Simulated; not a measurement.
# Na2Cu30O16: results and run times by method

The system is a supercell of composition Na2Cu30O16. A run at the HSE06 level (48 atoms, 1×1×1 shifted k mesh) finished in 25 s, on one NVIDIA GB300 GPU and 8 threads of an Arm Neoverse V2.

Cell: 48 atoms, edges of 8.445 Å, angles of 90°, 12.55 Å³ per atom. Single point with forces, populations and analysis of states, run with an electronic-structure code. Settings: plane waves to 420 eV with PAW; a 1×1×1 shifted k mesh; no spin polarisation; symmetry off. HSE06 took 25 s on one NVIDIA GB300 GPU and 8 threads of an Arm Neoverse V2. Result: gap 2.75 eV, largest force 0.160 eV/Å.

At one k point in this cell, the results of HSE06 may be off.

Starting cell: 48 atoms, edges of 8.445 Å, angles of 90°, 12.55 Å³ per atom. Its atoms' positions may differ from those above. Relaxation of the atoms, computed with an electronic-structure code. Further output: populations. Settings: plane waves to 420 eV with PAW; a 1×1×1 shifted k mesh; no spin polarisation; symmetry off. PBEsol took 6.4 s on one NVIDIA GB300 GPU and 8 threads of an Arm Neoverse V2. Result: gap 1.20 eV.

The HSE06 run was launched with `dft run in.yaml --threads 8 --pin off --max-ram 118750MiB --runs-dir r --events-out ev --progress --plain --backend cuda --devices 0,`.

Each time is the wall time of a single run on a host shared with other jobs, which makes it rough. Other jobs may have used the GPU too. The program was a development build of December 2026, and later builds may differ in speed. Gaps lie between the cell's highest filled and lowest empty level on the k mesh. The 1×1×1 mesh is coarse, and a denser one would cost more. The results hold for the settings shown, and need not be converged.
